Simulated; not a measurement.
# BSnN2H7O at 11 levels of theory: results, times and hardware

BSnN2H7O (SMILES B[NH][SnH]([NH2])[OH]) has 12 atoms, and is taken here as neutral and with spin multiplicity 1. A run at the CCSD(T)/def2-TZVPP level (272 basis functions) took 5.9 min, on 4 threads of an Arm Neoverse V2. Every run below took under ten minutes.

Neighbour distances include: Sn–O 1.95 Å, Sn–N 2.01 to 2.05 Å, B–N 1.39 Å, Sn–H 1.70 Å. Single points, run with an electronic-structure code. Settings: core potential. Each one ran with 4 threads of an Arm Neoverse V2.

| Method | Basis | Energy (hartree) | Correlation energy (hartree) | HOMO–LUMO gap (eV) | Dipole (D) | Wall time | Notes |
| --- | --- | --- | --- | --- | --- | --- | --- |
| LDA | def2-TZVPP (272 functions) | −426.14166 | – | 4.71 | – | 1.4 s |  |
| revPBE-D4 | def2-TZVPP (272 functions) | −428.23696 | – | 4.83 | – | 2.1 s |  |
| B97M-V | def2-TZVPP (272 functions) | −428.20998 | – | 5.38 | – | 10 s |  |
| r²SCAN-D4 | def2-TZVPP (272 functions) | −428.20436 | – | 5.43 | 2.87 | 4.8 s | also forces |
| HSE06-D4 | def2-TZVPP (272 functions) | −427.98857 | – | 6.41 | – | 3.5 s |  |
| PBE0-D4 | def2-TZVPP (272 functions) | −428.00195 | – | 7.19 | – | 3.1 s |  |
| r²SCANh-D4 | def2-TZVPP (272 functions) | −428.18098 | – | 6.31 | – | 5.5 s |  |
| B2PLYP | def2-TZVPP (272 functions) | −427.86908 | – | – | – | 6.5 s | 8 frozen orbitals |
| MP2 | def2-QZVPP (520 functions) | −427.41296 | −1.37671 | – | – | 23 s | 8 frozen orbitals |
| RPA@PBE | def2-TZVPP (272 functions) | −427.67023 | −1.71622 | – | – | 7.5 s | 8 frozen orbitals |
| CCSD(T) | def2-TZVPP (272 functions) | −427.19309 | −1.17015 | – | – | 5.9 min | 8 frozen orbitals |

On like hardware and at like settings, B2PLYP/def2-TZVPP took about 4.8 times as long as LDA/def2-TZVPP, RPA@PBE/def2-TZVPP about 5.6 times and CCSD(T)/def2-TZVPP about 260 times. No ratio to LDA/def2-TZVPP is drawn for r²SCAN-D4/def2-TZVPP or MP2/def2-QZVPP, since the runs differ in settings.

The CCSD(T)/def2-TZVPP run was launched with `dft run in.yaml --threads 4 --pin off --events-out ev --progress --plain --max-ram 10444MiB`.

Times are wall-clock times, each measured once on a shared host, where other jobs can slow it. The program was a development build of December 2026, and later builds may differ in speed. Unless noted, its times include a search for a lower state from other starts. The results hold for the settings shown, and need not be converged.
